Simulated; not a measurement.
# WH6OClF: results and run times by method

WH6OClF has 10 atoms, and is taken here as neutral and with spin multiplicity 1. A geometry optimisation at the B3LYP/def2-SVP level (108 basis functions) finished in 2.0 min, on 2 threads of an Arm Neoverse V2. Every run below took under five minutes.

Neighbour distances at the start include: W–Cl 2.40 Å, W–F 1.87 Å, W–O 1.87 Å, W–H 1.68 to 1.69 Å. No bond of normal length joins WH4OClF and H2, which come within 2.58 Å. Geometry optimisation, computed with an electronic-structure code. Settings: def2-SVP (108 functions); core potential. B3LYP took 2.0 min on 2 threads of an Arm Neoverse V2. Result: energy −705.75191 hartree, dipole 3.39 D.

Neighbour distances at the start include: W–Cl 2.37 Å, W–F 1.89 Å, W–O 1.91 Å, W–H 1.68 to 1.69 Å. No bond of normal length joins WH4OClF and H2, which come within 2.58 Å. Geometry optimisation, computed with an electronic-structure code. Settings: def2-SVP (108 functions); core potential. PBE-D4 took 14 s on 2 threads of an Intel Xeon 6975P-C (Granite Rapids). Result: energy −705.40594 hartree, dipole 1.82 D.

The B3LYP run was launched with `dft run input.yaml --threads 2 --pin off --max-ram 3072MiB --backend cpu --events-out ev --progress --plain --runs-dir out`.

Each time is the wall time of a single run on a shared host, where other jobs can slow it. The program was a development build of December 2026, and later builds may differ in speed. Unless noted, its times include a search for a lower state from other starts. Results belong to these settings; their convergence is not shown here.
